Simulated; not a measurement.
# How long does PBE0 take for Al3Sb3H12?

Al3Sb3H12 has 18 atoms, and is taken here as neutral and with spin multiplicity 3, which need not be its ground state. A run at the PBE0-D4/def2-SVP level (192 basis functions) finished in 21 s, on 4 threads of an Arm Neoverse V1.

Neighbour distances include: Sb–Sb 2.85 Å, Al–Sb 2.68 to 3.22 Å, Al–Al 2.66 Å, Sb–H 1.74 to 1.84 Å. Single points, computed with an electronic-structure code. Settings: def2-SVP (192 functions); unrestricted; no search from other starts; core potential. Each run used 4 threads of an Arm Neoverse V1.

| Method | Energy (hartree) | Wall time | Notes |
| --- | --- | --- | --- |
| PBE-D4 | −1454.46008 | 12 s | started from an earlier run |
| PBE0-D4 | −1454.57682 | 21 s |  |

No ratio is drawn from the two times, since the runs differ in settings.

The PBE0-D4 run was launched with `dft run in.yaml --threads 4 --pin off --events-out ev --progress --plain --max-ram 4787MiB`.

Times are wall-clock times, each measured once on a host shared with other jobs, which makes it rough. The program was a development build of December 2026, and later builds may differ in speed. Results belong to these settings; their convergence is not shown here.
